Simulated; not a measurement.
# Timings for CH7BO: PBE, CCSD(T) and more

CH7BO has 10 atoms, and is taken here as neutral and with spin multiplicity 1. A run at the CCSD(T)/def2-TZVPP level (191 basis functions) needed 39 s, on 2 threads of an Arm Neoverse V2. Every run below took under a minute.

Neighbour distances include: C–O 1.41 Å, B–O 1.34 Å, C–H 1.09 Å, B–H 1.20 Å. No bond of normal length joins CH5BO and H2, which come within 2.62 Å. The geometry need not be a minimum. Single points, run with an electronic-structure code. Each run used 2 threads of an Arm Neoverse V2.

| Method | Basis | Energy (hartree) | Correlation energy (hartree) | HOMO–LUMO gap (eV) | Wall time | Notes |
| --- | --- | --- | --- | --- | --- | --- |
| BLYP-D4 | def2-TZVPP (191 functions) | −142.38906 | – | – | 1.4 s |  |
| PBE-D4 | def2-TZVPP (191 functions) | −142.24436 | – | – | 1.2 s |  |
| B97M-V | def2-TZVPP (191 functions) | −142.42032 | – | – | 6.0 s |  |
| r²SCAN-D4 | def2-TZVPP (191 functions) | −142.34908 | – | – | 2.5 s |  |
| HF | STO-3G (22 functions) | −139.68059 | – | – | 0.10 s |  |
| B3LYP-D4 | def2-TZVPP (191 functions) | −142.46173 | – | – | 1.9 s |  |
| PBE0-D4 | def2-TZVPP (191 functions) | −142.26196 | – | 8.26 | 1.8 s |  |
| ωB97M-V | def2-TZVPP (191 functions) | −142.35598 | – | – | 6.0 s |  |
| PBE-QIDH | def2-TZVPP (191 functions) | −142.24205 | – | – | 3.2 s | 3 frozen orbitals |
| MP2 | def2-QZVPP (381 functions) | −142.13675 | −0.58964 | – | 13 s | 3 frozen orbitals |
| RPA@PBE | def2-TZVPP (191 functions) | −142.45464 | −0.94917 | – | 3.5 s | 3 frozen orbitals |
| CCSD(T) | def2-TZVPP (191 functions) | −142.14711 | −0.60771 | – | 39 s | 3 frozen orbitals |

At the same numerical settings on the same kind of machine, PBE-QIDH/def2-TZVPP took about 2.5 times as long as PBE-D4/def2-TZVPP, RPA@PBE/def2-TZVPP about 2.8 times and CCSD(T)/def2-TZVPP about 31 times. No ratio to PBE-D4/def2-TZVPP is drawn for MP2/def2-QZVPP, since the runs differ in settings.

The CCSD(T)/def2-TZVPP run was launched with `dft run in.yaml --threads 2 --pin off --events-out ev --progress --plain --max-ram 4352MiB`.

Times are wall-clock times, each measured once on a shared host, where other jobs can slow it. The program was a development build of December 2026, and later builds may differ in speed. Unless noted, its times include a search for a lower state from other starts. Results belong to these settings; their convergence is not shown here.
